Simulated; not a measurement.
# SiH2SO2 at 6 levels of theory: results, times and hardware

SiH2SO2 (SMILES O=[Si](O)S) has 6 atoms, and is taken here as neutral and with spin multiplicity 1. A run at the CCSD(T)/def2-TZVPP level (174 basis functions) finished in 40 s, on 2 threads of an Arm Neoverse V2.

Neighbour distances: Si–S 2.08 Å, Si–O 1.51 to 1.62 Å, S–H 1.35 Å, O–H 0.96 Å. Single points, computed with an electronic-structure code. Settings: def2-TZVPP (174 functions). Each one ran with 2 threads of an Arm Neoverse V2.
- PBE-D4: 1.6 s; energy −839.06280 hartree
- r²SCAN-D4: 3.7 s; energy −839.40934 hartree
- B3LYP-D4: 2.5 s; energy −839.57513 hartree
- PBE0-D4: 2.5 s; energy −839.11240 hartree, HOMO–LUMO gap 7.43 eV
- ωB97M-V: 8.0 s; energy −839.45214 hartree
- CCSD(T) (12 frozen orbitals): 40 s; energy −838.35945 hartree, correlation energy −0.81339 hartree

At the same numerical settings on the same kind of machine, r²SCAN-D4 took about 2.2 times as long as PBE-D4, ωB97M-V about 4.9 times and CCSD(T) about 24 times.

The CCSD(T) run was launched with `dft run in.yaml --threads 2 --pin off --events-out ev --progress --plain --max-ram 4352MiB`.

Each time is the wall time of a single run on a shared host, where other jobs can slow it. The times of the program are those of a development build of December 2026. Unless noted, its times include a search for a lower state from other starts. Results belong to these settings; their convergence is not shown here.
